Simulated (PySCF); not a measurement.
# Timings for C9H5OP: ωB97X-D and PBE0

C9H5OP (SMILES C#Cc1oc2ccccc2p1) has 16 atoms, and is taken here as neutral and with spin multiplicity 1. An NMR calculation at the PBE0/pcSseg-1 level (219 basis functions) finished in 93 s in PySCF, on 1 thread of an Intel Xeon at 2.5 GHz.

Neighbour distances: C–P 1.72 to 1.79 Å, C–O 1.35 to 1.36 Å, C–C 1.21 to 1.41 Å, C–H 1.07 to 1.09 Å. NMR calculations, computed with PySCF 2.14.0 (with in-house routines). Settings: density fitting. Each one ran with 1 thread of an Intel Xeon at 2.5 GHz.
- PBE0 (pcSseg-1, 219 functions; continuum solvent, chloroform): 93 s; mean C shielding 52.2 ppm, mean H shielding 23.94 ppm, HOMO–LUMO gap 4.45 eV
- ωB97X-D (pcSseg-2, 473 functions): 8.5 min; mean C shielding 46.7 ppm, mean H shielding 24.25 ppm, HOMO–LUMO gap 7.64 eV

No ratio is drawn from the two times, since the runs differ in settings.

Times are wall-clock times, each measured once on a shared host, where other jobs can slow it. The results hold for the settings shown, and need not be converged.
